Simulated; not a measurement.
# How long does r²SCAN take for C2H5KOSn?

C2H5KOSn has 10 atoms, and is taken here as neutral and with spin multiplicity 1. A run at the r²SCAN-D4/def2-SVP level (117 basis functions) needed 3.9 s, on 2 threads of an Arm Neoverse V1. Every run below took under ten seconds.

Neighbour distances include: K–Sn 3.15 Å, Sn–O 2.19 Å, Sn–C 2.27 Å, K–O 2.38 Å. Single points, computed with an electronic-structure code. Each run used 2 threads of an Arm Neoverse V1.

| Method | Basis | Energy (hartree) | Wall time | Notes |
| --- | --- | --- | --- | --- |
| r²SCAN-D4 | def2-SVP (117 functions) | −968.43196 | 3.9 s | no search from other starts; core potential |
| HF | STO-3G (60 functions) | −6707.86572 | 0.64 s |  |

No cost ratio is given, since the runs differ in settings.

The r²SCAN-D4/def2-SVP run was launched with `dft run input.yaml --threads 2 --pin off --max-ram 4350MiB --events-out events.jsonl --progress --plain --runs-dir runs`.

Times are wall-clock times, each measured once on a host shared with other jobs, which makes it rough. The program was a development build of December 2026, and later builds may differ in speed. Unless noted, its times include a search for a lower state from other starts. Results belong to these settings; their convergence is not shown here.
